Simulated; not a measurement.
# The cost of calculations on CH8AlN2

CH8AlN2 (SMILES C[NH][AlH][NH3+]) has 12 atoms, and is taken here with a charge of +1 and with spin multiplicity 1. A run at the r²SCAN-D4/def2-SVP level (100 basis functions) finished in 0.80 s, on 2 threads of an Intel Xeon 6975P-C (Granite Rapids).

Neighbour distances include: Al–N 1.76 to 2.01 Å, C–N 1.48 Å, Al–H 1.51 Å, N–H 1.02 to 1.03 Å. Single points, run with an electronic-structure code. Each run used 2 threads of an Intel Xeon 6975P-C (Granite Rapids).
- r²SCAN-D4 (def2-SVP, 100 functions; no search from other starts): 0.80 s; energy −394.35246 hartree, HOMO–LUMO gap 3.92 eV
- HF (STO-3G, 32 functions): 0.10 s; energy −388.49643 hartree

No ratio is drawn from the two times, since the runs differ in settings.

The r²SCAN-D4/def2-SVP run was launched with `dft run input.yaml --threads 2 --pin off --max-ram 4350MiB --events-out events.jsonl --progress --plain --runs-dir runs`.

Times are wall-clock times, each measured once on a shared host, where other jobs can slow it. The times of the program are those of a development build of December 2026. Unless noted, its times include a search for a lower state from other starts. The results hold for the settings shown, and need not be converged.
